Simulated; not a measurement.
# Timings for Pb3S3: PBE, CCSD(T) and more

Pb3S3 has 6 atoms, and is taken here as neutral and with spin multiplicity 3, which need not be its ground state. A run at the CCSD(T)/def2-SVP level (132 basis functions) needed 2.4 min, on 4 threads of an Arm Neoverse V1, building on an earlier run. Every run below took under five minutes.

Neighbour distances: Pb–Pb 3.56 to 3.63 Å, Pb–S 2.71 to 2.82 Å. Single points, computed with an electronic-structure code. Settings: unrestricted; no search from other starts; core potential; started from an earlier run. Hardware for each run: 4 threads of an Arm Neoverse V1.

| Method | Basis | Energy (hartree) | Correlation energy (hartree) | Wall time | Notes |
| --- | --- | --- | --- | --- | --- |
| PBE-D4 | def2-TZVP (261 functions) | −1773.06631 | – | 12 s |  |
| r²SCAN-D4 | def2-TZVP (261 functions) | −1773.65061 | – | 29 s |  |
| HF | def2-TZVP (261 functions) | −1768.31452 | – | 1.9 min |  |
| PBE0-D4 | def2-TZVP (261 functions) | −1773.04609 | – | 39 s |  |
| MP2 | def2-TZVP (261 functions) | −1770.01576 | −1.70123 | 30 s | 27 frozen orbitals |
| CCSD(T) | def2-SVP (132 functions) | −1768.61729 | −0.72323 | 2.4 min | 27 frozen orbitals |

No ratio to PBE-D4/def2-TZVP is drawn for the higher levels, because of different settings or a start from an earlier run.

The CCSD(T)/def2-SVP run was launched with `dft run in.yaml --threads 4 --pin off --events-out ev --progress --plain --max-ram 4787MiB`.

Each time is the wall time of a single run on a host shared with other jobs, which makes it rough. The program was a development build of December 2026, and later builds may differ in speed. Results belong to these settings; their convergence is not shown here.
